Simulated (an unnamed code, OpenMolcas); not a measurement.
CH2NO: results and run times by method

CH2NO has 5 atoms, and is taken here with a charge of −1 and with spin multiplicity 1. A geometry optimisation at the CAM-B3LYP/6-31G* level (49 basis functions) took 32 s in the unnamed code, on 1 thread of an Intel Xeon at 2.5 GHz (Skylake/Cascade Lake).

Neighbour distances at the start: C–O 1.27 Å, C–N 1.49 Å, N–H 1.03 Å, C–H 1.09 Å. Geometry optimisation, run with the unnamed code. Settings: 6-31G* (49 functions). CAM-B3LYP took 32 s on 1 thread of an Intel Xeon at 2.5 GHz (Skylake/Cascade Lake). Result: energy −169.20848 hartree.

Another geometry was used too. Neighbour distances: C–O 1.24 Å, C–N 1.29 Å, N–H 1.01 Å, C–H 1.09 Å. Single point with forces, run with OpenMolcas 26.06. Settings: cc-pVDZ-DK (52 functions); DKH2; RICD fitting; LDA. Result: energy −168.01503 hartree, HOMO–LUMO gap 4.69 eV.

The highest filled level lies above zero in at least one run, where the extra charge is then held only by the finite basis.

The CAM-B3LYP/6-31G* run was launched with:
    dft run input.yaml --threads 1 --pin off --max-ram 2048MiB --backend cpu --events-out ev --progress --plain --runs-dir out

Each time is the wall time of a single run on a shared host, where other jobs can slow it. The unnamed code was a development build of December 2026, and later builds may differ in speed. Unless noted, its times include a search for a lower state from other starts. Results belong to these settings; their convergence is not shown here.
